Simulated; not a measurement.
# What HF and r²SCAN cost for C2H2AlLi

C2H2AlLi has 6 atoms, and is taken here as neutral and with spin multiplicity 1. A run at the r²SCAN-D4/def2-SVP level (65 basis functions) needed 1.0 s, on 2 threads of an Arm Neoverse V1. Every run below took under ten seconds.

Neighbour distances include: Al–C 1.97 Å, Li–Al 2.70 Å, C–C 1.22 Å, Li–C 2.31 Å. Single points, run with an electronic-structure code. Each run used 2 threads of an Arm Neoverse V1.
- r²SCAN-D4 (def2-SVP, 65 functions; no search from other starts): 1.0 s; energy −327.00300 hartree
- HF (STO-3G, 26 functions): 0.08 s; energy −322.21254 hartree

No ratio is drawn from the two times, since the runs differ in settings.

The r²SCAN-D4/def2-SVP run was launched with `dft run input.yaml --threads 2 --pin off --max-ram 4350MiB --events-out events.jsonl --progress --plain --runs-dir runs`.

Each time is the wall time of a single run on a host shared with other jobs, which makes it rough. The times of the program are those of a development build of December 2026. Unless noted, its times include a search for a lower state from other starts. The results hold for the settings shown, and need not be converged.
